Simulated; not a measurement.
# What PBE and r²SCAN cost for EuAg4Sb2

The system is a crystal of composition EuAg4Sb2. A relaxation of cell and atoms at the r²SCAN level (7 atoms, 9×9×9 k mesh) needed 5.0 min, on 8 threads of an Arm Neoverse V1. Every run below took under ten minutes.

Starting cell: 7 atoms, space group R-3m, edges of 8.699 Å, angles of 31.6°, 22.95 Å³ per atom. Relaxations of cell and atoms, run with an electronic-structure code. Further output: populations. Settings: a 9×9×9 k mesh; spin-polarised. Each one ran with 8 threads of an Arm Neoverse V1.
- PBE (plane waves to 420 eV with PAW): 2.6 min; relaxed volume 23.02 Å³/atom, no gap, net moment 6.93 μB
- PBEsol (plane waves to 420 eV with PAW): 3.2 min; relaxed volume 21.48 Å³/atom, no gap, net moment 6.86 μB
- r²SCAN (plane waves to 500 eV with PAW): 5.0 min; relaxed volume 22.79 Å³/atom, no gap, net moment 6.97 μB

No ratio to PBE is drawn for r²SCAN, since the runs differ in settings.

The r²SCAN run was launched with `dft run input.yaml --threads 8 --pin off --max-ram 14336MiB --backend cpu --events-out ev --progress --plain --runs-dir out`.

Times are wall-clock times, each measured once on a host shared with other jobs, which makes it rough. The times of the program are those of a development build of December 2026. Some runs may not have reached the lowest state. The results hold for the settings shown, and need not be converged.
